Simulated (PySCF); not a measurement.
# GeSi5H12O2: results and run times by method

GeSi5H12O2 (SMILES [SiH3]O[SiH]1[SiH2][SiH](O[SiH3])[GeH2]1) has 20 atoms, and is taken here as neutral and with spin multiplicity 1. An NMR calculation at the CAM-B3LYP/pcSseg-1 level (255 basis functions) finished in 91 s in PySCF, on 1 thread of an Intel Xeon Platinum 8581C (Emerald Rapids). Every run below took under five minutes.

Neighbour distances include: Ge–Si 2.39 Å, Si–Si 2.36 Å, Si–O 1.61 to 1.64 Å, Ge–H 1.53 Å. NMR calculation with field gradients, computed with PySCF 2.14.0 (with in-house routines). Settings: pcSseg-1 (255 functions); density fitting; continuum solvent, methanol. CAM-B3LYP took 91 s on 1 thread of an Intel Xeon Platinum 8581C (Emerald Rapids). Result: mean H shielding 26.83 ppm, HOMO–LUMO gap 7.38 eV.

Another geometry was used too. Neighbour distances include: Ge–Si 2.42 Å, Si–Si 2.39 Å, Si–O 1.66 to 1.67 Å, Ge–H 1.51 Å. NMR calculation, run with PySCF 2.14.0 (with in-house routines). Settings: pcSseg-1 (255 functions); density fitting. revPBE took 59 s on 1 thread of an Intel Xeon Platinum 8581C (Emerald Rapids). Result: mean H shielding 26.55 ppm, HOMO–LUMO gap 3.38 eV.

Times are wall-clock times, each measured once on a host shared with other jobs, which makes it rough. Results belong to these settings; their convergence is not shown here.
